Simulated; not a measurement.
# Cd16GeS15 at 3 levels of theory: results, times and hardware

The system is a supercell of composition Cd16GeS15. A run at the HSE06 level (32 atoms, 1×1×1 shifted k mesh) took 3.2 min, on 8 threads of an Arm Neoverse V1, building on an earlier run. Every run below took under five minutes.

Cell: 32 atoms, edges of 8.328, 8.328 and 13.535 Å, angles of 90°, 90° and 120°, 25.40 Å³ per atom. Single points with forces, computed with an electronic-structure code. Settings: a 1×1×1 shifted k mesh; no spin polarisation. Each run used 8 threads of an Arm Neoverse V1.

| Method | Basis | Gap (eV) | Largest force (eV/Å) | Wall time | Notes |
| --- | --- | --- | --- | --- | --- |
| PBE | PAW (an earlier set), 550 eV | 0.40 | 0.022 | 17 s |  |
| r²SCAN | PAW (an earlier set), 500 eV | 0.55 | 0.053 | 19 s |  |
| HSE06 | PAW (an earlier set), 420 eV | – | 0.147 | 3.2 min | started from an earlier run; also populations and analysis of states |

No ratio to PBE is drawn for r²SCAN or HSE06, since the runs differ in settings. At one k point in this cell, the results of HSE06 may be off.

The HSE06 run was launched with `dft run input.yaml --threads 8 --pin off --max-ram 19783MiB --backend cpu --events-out ev --progress --plain --runs-dir out`.

Each time is the wall time of a single run on a shared host, where other jobs can slow it. The program was a development build of December 2026, and later builds may differ in speed. Gaps lie between the cell's highest filled and lowest empty level on the k mesh. The 1×1×1 mesh is coarse, and a denser one would cost more. The results hold for the settings shown, and need not be converged.
